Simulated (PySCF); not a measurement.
# C7H3F3: results and run times by method

C7H3F3 (SMILES C#CC#CC(=C)C(F)(F)F) has 13 atoms, and is taken here as neutral and with spin multiplicity 1. An NMR calculation at the PBE0/IGLO-II level (238 basis functions) finished in 33 s in PySCF, on 1 thread of an Arm Neoverse V2. Every run below took under a minute.

Neighbour distances: C–F 1.34 Å, C–C 1.21 to 1.51 Å, C–H 1.05 to 1.08 Å. NMR calculations with field gradients, computed with PySCF 2.14.0 (with in-house routines). Settings: density fitting. Each run used 1 thread of an Arm Neoverse V2.
- BP86 (pcSseg-1, 185 functions; also a triplet excitation): 33 s; mean C shielding 79.9 ppm, mean H shielding 26.76 ppm, HOMO–LUMO gap 3.41 eV
- PBE0 (IGLO-II, 238 functions): 33 s; mean C shielding 87.4 ppm, mean H shielding 27.26 ppm, HOMO–LUMO gap 5.22 eV

No ratio is drawn from the two times, since the runs differ in settings.

Each time is the wall time of a single run on a shared host, where other jobs can slow it. Results belong to these settings; their convergence is not shown here.
